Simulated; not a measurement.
The cost of calculations on C3H7Ga

C3H7Ga (SMILES CC=[CH][GaH2]) has 11 atoms, and is taken here as neutral and with spin multiplicity 3, which need not be its ground state. A run at the r²SCANh/aug-cc-pVDZ level (168 basis functions) finished in 6.5 s, on 4 threads of an Intel Xeon 6975P-C (Granite Rapids). Every run below took under ten seconds.

Neighbour distances: Ga–C 1.95 Å, C–C 1.34 to 1.49 Å, Ga–H 1.57 Å, C–H 1.09 to 1.10 Å. Single point with forces, computed with an electronic-structure code. Settings: aug-cc-pVDZ (168 functions); unrestricted; density fitting; scalar-relativistic. r²SCANh took 6.5 s on 4 threads of an Intel Xeon 6975P-C (Granite Rapids). Result: energy −2058.16561 hartree, dipole 3.35 D.

Another geometry was used too. Neighbour distances: Ga–C 2.00 Å, C–C 1.33 to 1.49 Å, Ga–H 1.58 Å, C–H 1.09 Å. Single point, computed with an electronic-structure code. Settings: def2-SVP (109 functions); unrestricted; no search from other starts. r²SCAN-D4 took 2.2 s on 2 threads of an Intel Xeon 6975P-C (Granite Rapids). Result: energy −2042.78335 hartree.

The r²SCANh/aug-cc-pVDZ run was launched with:
    dft run in.yaml --threads 4 --pin off --events-out ev --progress --plain --max-ram 10444MiB

Each time is the wall time of a single run on a shared host, where other jobs can slow it. The program was a development build of December 2026, and later builds may differ in speed. Unless noted, its times include a search for a lower state from other starts. Results belong to these settings; their convergence is not shown here.
